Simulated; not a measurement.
# The cost of calculations on C4H7BF2O

C4H7BF2O (SMILES CC1COC1B(F)F) has 15 atoms, and is taken here as neutral and with spin multiplicity 1. A run at the r²SCAN-D4/def2-SVP level (147 basis functions) took 2.8 s, on 4 threads of an Arm Neoverse N1. Every run below took under ten seconds.

Neighbour distances include: C–O 1.43 to 1.44 Å, B–F 1.31 to 1.32 Å, C–C 1.51 to 1.56 Å, B–C 1.59 Å. Single points, run with an electronic-structure code. Hardware for each run: 4 threads of an Arm Neoverse N1.

| Method | Basis | Energy (hartree) | Wall time | Notes |
| --- | --- | --- | --- | --- |
| r²SCAN-D4 | def2-SVP (147 functions) | −455.90507 | 2.8 s | no search from other starts |
| HF | STO-3G (47 functions) | −448.11561 | 0.30 s |  |

No ratio is drawn from the two times, since the runs differ in settings.

The r²SCAN-D4/def2-SVP run was launched with `dft run input.yaml --threads 4 --pin off --max-ram 7830MiB --events-out events.jsonl --progress --plain --runs-dir runs`.

Each time is the wall time of a single run on a host shared with other jobs, which makes it rough. The program was a development build of December 2026, and later builds may differ in speed. Unless noted, its times include a search for a lower state from other starts. Results belong to these settings; their convergence is not shown here.
